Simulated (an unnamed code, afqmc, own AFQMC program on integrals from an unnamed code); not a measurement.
# The cost of calculations on CH5BrClOSi2

CH5BrClOSi2 has 11 atoms, and is taken here as neutral and with spin multiplicity 2. A run at the CCSD(T)/def2-TZVPP level (306 basis functions) took 31 s in the unnamed code, on one NVIDIA H100 GPU and 1 thread of an AMD EPYC 7R13 (Zen 3).

Neighbour distances include: Si–Br 2.23 Å, Si–Cl 2.07 Å, Si–Si 2.32 Å, Si–O 1.64 Å. Single points, computed with the unnamed code. Settings: unrestricted. Each one ran with one NVIDIA H100 GPU and 1 thread of an AMD EPYC 7R13 (Zen 3).

| Method | Basis | Energy (hartree) | Correlation energy (hartree) | Wall time | Notes |
| --- | --- | --- | --- | --- | --- |
| PBE | def2-TZVP (251 functions) | −3728.84438 | – | 4.1 s |  |
| r²SCAN | def2-TZVP (251 functions) | −3729.70069 | – | 6.5 s |  |
| B3LYP | def2-TZVP (251 functions) | −3729.93652 | – | 7.0 s |  |
| PBE0 | def2-TZVP (251 functions) | −3729.03452 | – | 9.5 s |  |
| ωB97M-V | def2-TZVP (251 functions) | −3729.60032 | – | 14 s |  |
| B2PLYP | def2-TZVP (251 functions) | −3728.97193 | – | 7.0 s | 31 frozen orbitals |
| MP2 | def2-QZVPP (563 functions) | −3726.76215 | −1.05981 | 11 s | 31 frozen orbitals |
| CCSD(T) | def2-TZVPP (306 functions) | −3726.69988 | −1.08277 | 31 s | 31 frozen orbitals |

No ratio to PBE/def2-TZVP is drawn for the higher levels, because of different settings or searches for a lower state.

The geometry is the same as above. Single point, run with afqmc (an in-house AFQMC program). Settings: def2-SVP (139 functions); unrestricted; 37 correlated electrons; integrals made beforehand. AFQMC/CISD (phaseless, with the CISD trial state; statistical error 0.89 millihartree) result: energy −3725.62806 hartree.

The CCSD(T)/def2-TZVPP run was launched with `dft run in.yaml --threads 1 --pin off --events-out ev --progress --plain --max-ram 16896MiB --backend cuda --devices 0, --max-vram 18GiB`.

Each time is the wall time of a single run on a shared host, where other jobs can slow it. Other jobs may have used the GPU too. The unnamed code was a development build of December 2026, and later builds may differ in speed. Unless noted, its times include a search for a lower state from other starts. The results hold for the settings shown, and need not be converged.
